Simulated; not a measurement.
Cd12H32Se12 at 2 levels of theory: results, times and hardware

Cd12H32Se12 has 56 atoms, and is taken here as neutral and with spin multiplicity 3, which need not be its ground state. A run at the PBE0-D4/def2-SVP level (916 basis functions) needed 81 s, on one NVIDIA H100 GPU and 11 threads of an AMD EPYC 7R13 (Zen 3). Every run below took under five minutes.

Neighbour distances include: Cd–Cd 3.49 Å, Cd–Se 2.46 to 3.25 Å, Cd–H 1.69 to 1.89 Å, Se–H 1.49 to 1.50 Å. No bond of normal length joins its 5 pieces, which come within 2.36 Å. Single points, run with an electronic-structure code. Settings: def2-SVP (916 functions); unrestricted; no search from other starts; density fitting; core potential. Hardware for each run: one NVIDIA H100 GPU and 11 threads of an AMD EPYC 7R13 (Zen 3).

Method   Energy (hartree)  Wall time  Notes
PBE-D4   −30843.02062      38 s       started from an earlier run
PBE0-D4  −30843.85790      81 s

No cost ratio is given, since the runs differ in settings.

The PBE0-D4 run was launched with:
    dft run in.yaml --threads 11 --pin off --events-out ev --progress --plain --max-ram 174080MiB --backend cuda --devices 0, --max-vram 75GiB

Times are wall-clock times, each measured once on a host shared with other jobs, which makes it rough. The times of the program are those of a development build of December 2026. The results hold for the settings shown, and need not be converged.
